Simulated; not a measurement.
# What HF and r²SCAN cost for CH2BGaN

CH2BGaN has 6 atoms, and is taken here with a charge of +1 and with spin multiplicity 1. A run at the r²SCAN-D4/def2-SVP level (84 basis functions) finished in 1.0 s, on 1 thread of an Intel Xeon 6975P-C (Granite Rapids). Every run below took under ten seconds.

Neighbour distances include: C–N 1.29 Å, B–N 1.43 Å, B–C 1.49 Å, C–H 1.08 Å. No bond of normal length joins CH2BN and Ga, which come within 2.92 Å. Single points, run with an electronic-structure code. Hardware for each run: 1 thread of an Intel Xeon 6975P-C (Granite Rapids).

| Method | Basis | Energy (hartree) | HOMO–LUMO gap (eV) | Wall time | Notes |
| --- | --- | --- | --- | --- | --- |
| r²SCAN-D4 | def2-SVP (84 functions) | −2043.02407 | 3.05 | 1.0 s | no search from other starts |
| HF | STO-3G (35 functions) | −2017.24380 | – | 0.76 s |  |

No cost ratio is given, since the runs differ in settings.

The r²SCAN-D4/def2-SVP run was launched with `dft run input.yaml --threads 1 --pin off --max-ram 2610MiB --events-out events.jsonl --progress --plain --runs-dir runs`.

Each time is the wall time of a single run on a shared host, where other jobs can slow it. The program was a development build of December 2026, and later builds may differ in speed. Unless noted, its times include a search for a lower state from other starts. Results belong to these settings; their convergence is not shown here.
